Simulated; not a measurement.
# CH3BeBrSi: results and run times by method

CH3BeBrSi (SMILES C[Si][Be][Br]) has 7 atoms, and is taken here as neutral and with spin multiplicity 1. A run at the r²SCAN-D4/def2-SVP level (88 basis functions) took 1.4 s, on 2 threads of an Arm Neoverse V1. Every run below took under ten seconds.

Neighbour distances: Be–Br 2.02 Å, Si–C 1.91 Å, Be–Si 2.10 Å, C–H 1.09 Å. Single points, computed with an electronic-structure code. Hardware for each run: 2 threads of an Arm Neoverse V1.
- r²SCAN-D4 (def2-SVP, 88 functions; no search from other starts): 1.4 s; energy −2917.76313 hartree
- HF (STO-3G, 40 functions): 0.24 s; energy −2883.87607 hartree

No cost ratio is given, since the runs differ in settings.

The r²SCAN-D4/def2-SVP run was launched with `dft run input.yaml --threads 2 --pin off --max-ram 4350MiB --events-out events.jsonl --progress --plain --runs-dir runs`.

Times are wall-clock times, each measured once on a shared host, where other jobs can slow it. The times of the program are those of a development build of December 2026. Unless noted, its times include a search for a lower state from other starts. Results belong to these settings; their convergence is not shown here.
